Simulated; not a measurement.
# What PBE and CCSD(T) cost for Li4Se2

Li4Se2 has 6 atoms, and is taken here as neutral and with spin multiplicity 1. A run at the CCSD(T)/def2-TZVPP level (172 basis functions) needed 1.8 min, on 4 threads of an Arm Neoverse N1, building on an earlier run.

Neighbour distances: Li–Se 2.23 to 2.49 Å, Li–Li 2.67 Å. Single points, computed with an electronic-structure code. Settings: no search from other starts; started from an earlier run. Each one ran with 4 threads of an Arm Neoverse N1.

| Method | Basis | Energy (hartree) | Correlation energy (hartree) | HOMO–LUMO gap (eV) | Dipole (D) | Wall time | Notes |
| --- | --- | --- | --- | --- | --- | --- | --- |
| PBE-D4 | def2-TZVP (152 functions) | −4832.62669 | – | 1.64 | 11.71 | 3.2 s | also forces |
| B97M-V | def2-TZVP (152 functions) | −4832.65759 | – | 1.86 | – | 12 s |  |
| r²SCAN-D4 | def2-TZVP (152 functions) | −4833.40412 | – | 2.40 | – | 6.0 s |  |
| B3LYP-D4 | def2-TZVP (152 functions) | −4833.54771 | – | 2.60 | – | 4.2 s |  |
| HSE06-D4 | def2-TZVP (152 functions) | −4832.80469 | – | 2.41 | – | 4.5 s |  |
| ωB97M-V | def2-TZVP (152 functions) | −4833.14759 | – | 5.71 | – | 14 s |  |
| PBE-QIDH | def2-TZVP (152 functions) | −4832.18058 | – | – | – | 7.0 s | 18 frozen orbitals |
| MP2 | def2-TZVP (152 functions) | −4830.44818 | −0.70045 | – | – | 2.7 s | 18 frozen orbitals |
| RPA@PBE | def2-TZVP (152 functions) | −4830.82613 | −1.12150 | – | – | 5.5 s | 18 frozen orbitals |
| CCSD(T) | def2-TZVPP (172 functions) | −4830.50566 | −0.75586 | – | – | 1.8 min | 18 frozen orbitals |

No ratio to PBE-D4/def2-TZVP is drawn for the higher levels, since the runs differ in settings.

The CCSD(T)/def2-TZVPP run was launched with `dft run in.yaml --threads 4 --pin off --events-out ev --progress --plain --max-ram 3916MiB`.

Each time is the wall time of a single run on a shared host, where other jobs can slow it. The times of the program are those of a development build of December 2026. The results hold for the settings shown, and need not be converged.
